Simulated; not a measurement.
C5H7FS2 at 2 levels of theory: results, times and hardware

C5H7FS2 (SMILES FCSSC1=CCC1) has 15 atoms, and is taken here as neutral and with spin multiplicity 1. A run at the r²SCAN-D4/def2-SVP level (155 basis functions) needed 2.4 s, on 4 threads of an Arm Neoverse V1. Every run below took under ten seconds.

Neighbour distances include: S–S 2.04 Å, C–S 1.76 to 1.83 Å, C–F 1.36 Å, C–C 1.33 to 1.55 Å. Single points, computed with an electronic-structure code. Hardware for each run: 4 threads of an Arm Neoverse V1.

Method     Basis                     Energy (hartree)  Wall time  Notes
r²SCAN-D4  def2-SVP (155 functions)  −1090.22703       2.4 s      no search from other starts
HF         STO-3G (55 functions)     −1075.43873       0.24 s

No ratio is drawn from the two times, since the runs differ in settings.

The r²SCAN-D4/def2-SVP run was launched with:
    dft run input.yaml --threads 4 --pin off --max-ram 7830MiB --events-out events.jsonl --progress --plain --runs-dir runs

Times are wall-clock times, each measured once on a shared host, where other jobs can slow it. The times of the program are those of a development build of December 2026. Unless noted, its times include a search for a lower state from other starts. The results hold for the settings shown, and need not be converged.
